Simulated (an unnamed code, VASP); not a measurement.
# YBiO3 at 2 levels of theory: results, times and hardware

The system is a crystal of composition YBiO3. A relaxation of cell and atoms at the r²SCAN+rVV10 level (10 atoms, 6×6×6 k mesh) finished in 1.8 min in the unnamed code, on 4 threads of an Arm Neoverse V1.

Starting cell: 10 atoms, space group R-3, edges of 6.011 Å, angles of 59.6°, 15.22 Å³ per atom. Relaxation of cell and atoms, computed with the unnamed code. Settings: plane waves to 500 eV with PAW; a 6×6×6 k mesh; no spin polarisation. r²SCAN+rVV10 took 1.8 min on 4 threads of an Arm Neoverse V1. Result: relaxed volume 15.18 Å³/atom, gap 3.03 eV.

The cell is the same as at the start above. Single point with forces and stress, computed with VASP 6.6.1. Settings: plane waves to 600 eV with PAW (Bi_d, O, Y_sv); a 4×4×4 k mesh; no spin polarisation; PBEsol, with 1 MPI rank on an AMD EPYC (Zen 5). Result: gap 2.53 eV, pressure 0.0 GPa, largest force 0.054 eV/Å.

The r²SCAN+rVV10 run was launched with `dft run input.yaml --threads 4 --pin off --max-ram 4608MiB --backend cpu --events-out ev --progress --plain --runs-dir out`.

Times are wall-clock times, each measured once on a host shared with other jobs, which makes it rough. The times of the unnamed code are those of a development build of December 2026. Gaps are read on the k mesh, which can miss the band edges. The results hold for the settings shown, and need not be converged.
